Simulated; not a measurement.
# How long does r²SCAN take for C4H6N2OS?

C4H6N2OS (SMILES CCOc1cnns1) has 14 atoms, and is taken here as neutral and with spin multiplicity 1. A run at the r²SCAN-D4/def2-SVP level (146 basis functions) took 2.3 s, on 4 threads of an Arm Neoverse V1. Every run below took under ten seconds.

Neighbour distances include: N–S 1.67 Å, C–S 1.73 Å, C–O 1.33 to 1.42 Å, N–N 1.25 Å. Single points, computed with an electronic-structure code. Each one ran with 4 threads of an Arm Neoverse V1.

| Method | Basis | Energy (hartree) | Wall time | Notes |
| --- | --- | --- | --- | --- |
| r²SCAN-D4 | def2-SVP (146 functions) | −738.30571 | 2.3 s | no search from other starts |
| HF | STO-3G (50 functions) | −727.56404 | 0.22 s |  |

No cost ratio is given, since the runs differ in settings.

The r²SCAN-D4/def2-SVP run was launched with `dft run input.yaml --threads 4 --pin off --max-ram 7830MiB --events-out events.jsonl --progress --plain --runs-dir runs`.

Times are wall-clock times, each measured once on a host shared with other jobs, which makes it rough. The times of the program are those of a development build of December 2026. Unless noted, its times include a search for a lower state from other starts. The results hold for the settings shown, and need not be converged.
